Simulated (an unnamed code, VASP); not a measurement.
Sr2GeTe3 at 2 levels of theory: results, times and hardware

The system is a crystal of composition Sr2GeTe3. A relaxation of cell and atoms at the r²SCAN+rVV10 level (6 atoms, 6×6×6 k mesh) finished in 2.3 h in VASP, with 1 MPI rank on an Intel Xeon (Emerald Rapids).

Starting cell: 6 atoms, space group Immm, edges of 7.863 Å, angles of 131.8°, 59.8° and 146.7°, 32.85 Å³ per atom. Relaxation of cell and atoms, run with VASP 6.6.1. Settings: plane waves to 550 eV with PAW (Ge_d, Sr_sv, Te); a 6×6×6 k mesh; no spin polarisation. r²SCAN+rVV10 took 2.3 h with 1 MPI rank on an Intel Xeon (Emerald Rapids). Result: relaxed volume 33.91 Å³/atom, gap 1.30 eV.

The time of r²SCAN+rVV10 includes a first relaxation with PBE, which took 28 min.

Starting cell: 6 atoms, space group Immm, edges of 8.343 Å, angles of 146.9°, 134.6° and 57.3°, 37.34 Å³ per atom. Relaxation of cell and atoms, run with the unnamed code. Further output: fields on a grid. Settings: plane waves to 420 eV with PAW; a 6×6×6 k mesh; no spin polarisation; PBEsol. Result: relaxed volume 32.86 Å³/atom, gap 1.05 eV.

Each step of the r²SCAN+rVV10 run was launched with:
    mpirun -np 1 vasp_std > vasp.out

Times are wall-clock times, each measured once on a shared host, where other jobs can slow it. Gaps are read on the k mesh, which can miss the band edges. The results hold for the settings shown, and need not be converged.
